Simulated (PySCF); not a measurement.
# The cost of calculations on C5H10O3

C5H10O3 (SMILES CCOC(C)C(=O)O) has 18 atoms, and is taken here as neutral and with spin multiplicity 1. A TDDFT calculation at the PBE0/def2-SVPD level (249 basis functions) needed 52 s in PySCF, on 1 thread of an Arm Neoverse V1. Every run below took under a minute.

Neighbour distances: C–O 1.20 to 1.41 Å, C–C 1.53 Å, O–H 0.97 Å, C–H 1.09 to 1.10 Å. TDDFT calculations with polarisability, run with PySCF 2.14.0 (with in-house routines). Settings: density fitting. Hardware for each run: 1 thread of an Arm Neoverse V1.

| Method | Basis | Lowest singlet excitation (eV) | HOMO–LUMO gap (eV) | Wall time | Notes |
| --- | --- | --- | --- | --- | --- |
| BP86 | pcseg-1 (162 functions) | 5.18 | 5.03 | 31 s | 6 singlets and 2 triplets; Tamm–Dancoff |
| PBE0 | def2-SVPD (249 functions) | 5.68 | 7.56 | 52 s | 6 singlets and 2 triplets |

No ratio is drawn from the two times, since the runs differ in settings.

Times are wall-clock times, each measured once on a shared host, where other jobs can slow it. The results hold for the settings shown, and need not be converged.
